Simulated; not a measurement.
# Si2N at 11 levels of theory: results, times and hardware

Si2N has 3 atoms, and is taken here as neutral and with spin multiplicity 6, which need not be its ground state. A run at the CCSDT(Q)/cc-pVTZ level (98 basis functions) finished in 54 s, on one NVIDIA H100 GPU and 2 threads of an AMD EPYC 7R13 (Zen 3).

Neighbour distances: Si–N 1.60 to 1.66 Å. Single points, computed with an electronic-structure code.

| Method | Basis | Energy (hartree) | Correlation energy (hartree) | Dipole (D) | Wall time | Hardware | Notes |
| --- | --- | --- | --- | --- | --- | --- | --- |
| PBE | cc-pVTZ (98 functions) | −633.09897 | – | – | 22 s | 1 × NVIDIA H100 + 2 threads, AMD EPYC 7R13 (Zen 3) | unrestricted |
| r²SCAN | cc-pVTZ (98 functions) | −633.38756 | – | 0.06 | 16 s | 1 × NVIDIA H100 + 2 threads, AMD EPYC 7R13 (Zen 3) | unrestricted; also forces |
| HF | cc-pVTZ (98 functions) | −632.12293 | – | – | 11 s | 1 thread, AMD EPYC 7R13 (Zen 3) | unrestricted |
| B3LYP | cc-pVTZ (98 functions) | −633.47633 | – | – | 31 s | 1 × NVIDIA H100 + 2 threads, AMD EPYC 7R13 (Zen 3) | unrestricted |
| HSE06 | cc-pVTZ (98 functions) | −633.13214 | – | – | 15 s | 1 × NVIDIA H100 + 2 threads, AMD EPYC 7R13 (Zen 3) | unrestricted |
| PBE0 | cc-pVTZ (98 functions) | −633.14683 | – | 0.17 | 12 s | 1 × NVIDIA H100 + 2 threads, AMD EPYC 7R13 (Zen 3) | unrestricted; also forces |
| B2PLYP | cc-pVTZ (98 functions) | −633.15794 | – | – | 21 s | 1 × NVIDIA H100 + 2 threads, AMD EPYC 7R13 (Zen 3) | 11 frozen orbitals; unrestricted |
| MP2 | cc-pVDZ (50 functions) | −632.28225 | −0.22190 | – | 4.0 s | 1 thread, Intel Xeon 6975P-C (Granite Rapids) | 11 frozen orbitals; restricted open-shell |
| RPA@PBE | cc-pVTZ (98 functions) | −632.63342 | −0.58675 | – | 32 s | 1 × NVIDIA H100 + 2 threads, AMD EPYC 7R13 (Zen 3) | 11 frozen orbitals; unrestricted |
| CCSD(T) | def2-TZVPP (115 functions) | −632.44613 | −0.33525 | – | 55 s | 1 × NVIDIA H100 + 2 threads, AMD EPYC 7R13 (Zen 3) | 11 frozen orbitals; unrestricted |
| CCSD(T) | def2-QZVPP (197 functions) | −632.48910 | −0.35735 | – | 42 s | 1 × NVIDIA H100 + 2 threads, AMD EPYC 7R13 (Zen 3) | 11 frozen orbitals; unrestricted |
| CCSDT(Q) | cc-pVTZ (98 functions) | −632.45357 | −0.33956 | – | 54 s | 1 × NVIDIA H100 + 2 threads, AMD EPYC 7R13 (Zen 3) | 11 frozen orbitals; unrestricted |

No ratio to PBE/cc-pVTZ is drawn for the higher levels, because of different hardware or settings or searches for a lower state. Some correlated runs don't start from the lowest Hartree–Fock determinant. ⟨S²⟩ of the unrestricted determinant reaches 9.08, against 8.75 for a pure spin state. The T1 diagnostic reaches 0.061, so coupled cluster is less dependable here than usual.

The CCSDT(Q)/cc-pVTZ run was launched with `dft run in.yaml --threads 2 --pin off --events-out ev --progress --plain --max-ram 24576MiB --backend cuda --devices 0, --max-vram 18GiB`.

Times are wall-clock times, each measured once on a host shared with other jobs, which makes it rough. Other jobs may have used the GPU too. The program was a development build of December 2026, and later builds may differ in speed. Unless noted, its times include a search for a lower state from other starts. Results belong to these settings; their convergence is not shown here.
